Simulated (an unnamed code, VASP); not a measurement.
What HSE06 cost for Ga6Al10N16

The system is an interface cell of composition Ga6Al10N16. A run at the HSE06 level (32 atoms, 4×3×1 k mesh) took 21 s in the unnamed code, on one NVIDIA H100 GPU and 4 threads of an AMD EPYC 7R13 (Zen 3).

Cell: 32 atoms, edges of 3.096, 4.378 and 25.173 Å, angles of 90°. Single points with forces, populations, fields on a grid and analysis of states, computed with the unnamed code. Settings: a 4×3×1 k mesh; no spin polarisation. Each one ran with one NVIDIA H100 GPU and 4 threads of an AMD EPYC 7R13 (Zen 3).

Method  Basis        Gap (eV)  Largest force (eV/Å)  Wall time
r²SCAN  PAW, 500 eV  2.87      0.086                 3.7 s
HSE06   PAW, 420 eV  3.72      0.064                 21 s

No ratio is drawn from the two times, since the runs differ in settings.

Another structure of this composition: 32 atoms, edges of 5.186, 3.183 and 21.512 Å, angles of 90°. Single points with forces and stress, run with VASP 6.6.1. Settings: no spin polarisation. Each run used 1 MPI rank on an Intel Xeon.

Method  Basis                      k mesh  Gap (eV)  Largest force (eV/Å)  Notes
PBEsol  PAW (Al, Ga_d, N), 520 eV  4×6×1   2.55      0.012
r²SCAN  PAW (Al, Ga_d, N), 580 eV  3×4×1   3.05      0.157                 also fields on a grid

The HSE06 run was launched with:
    dft run in.yaml --threads 4 --pin off --max-ram 42750MiB --runs-dir r --events-out ev --progress --plain --backend cuda --devices 0, --max-vram 37GiB

Times are wall-clock times, each measured once on a shared host, where other jobs can slow it. Other jobs may have used the GPU too. The times of the unnamed code are those of a development build of December 2026. Gaps lie between the cell's highest filled and lowest empty level on the k mesh. Results belong to these settings; their convergence is not shown here.
